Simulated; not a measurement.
# Timings for B7N6: PBE, PBE0 and more

B7N6 has 13 atoms, and is taken here with a charge of +1 and with spin multiplicity 1. A run at the PBE0-D4/def2-TZVP level (403 basis functions) took 26 s, on 6 threads of an Intel Xeon at 2.5 GHz, building on an earlier run. Every run below took under a minute.

Neighbour distances: B–N 1.27 to 1.45 Å, B–B 1.63 Å. Single points, run with an electronic-structure code. Settings: no search from other starts. Hardware for each run: 6 threads of an Intel Xeon at 2.5 GHz.

| Method | Basis | Energy (hartree) | HOMO–LUMO gap (eV) | Wall time | Notes |
| --- | --- | --- | --- | --- | --- |
| PBE-D4 | def2-TZVP (403 functions) | −501.87577 | 0.13 | 14 s | started from an earlier run; also forces |
| r²SCAN-D4 | def2-TZVP (403 functions) | −502.20906 | 0.17 | 20 s | started from an earlier run |
| HF | STO-3G (65 functions) | −492.91960 | 3.87 | 1.7 s |  |
| PBE0-D4 | def2-TZVP (403 functions) | −501.85573 | 1.02 | 26 s | started from an earlier run |
| r²SCANh-D4 | def2-TZVP (403 functions) | −502.16802 | 0.52 | 26 s | started from an earlier run |

No ratio to PBE-D4/def2-TZVP is drawn for r²SCAN-D4/def2-TZVP, PBE0-D4/def2-TZVP or r²SCANh-D4/def2-TZVP, since the runs differ in settings.

The PBE0-D4/def2-TZVP run was launched with `dft run in.yaml --threads 6 --pin off --events-out ev --progress --plain --max-ram 7833MiB`.

Each time is the wall time of a single run on a shared host, where other jobs can slow it. The times of the program are those of a development build of December 2026. The results hold for the settings shown, and need not be converged.
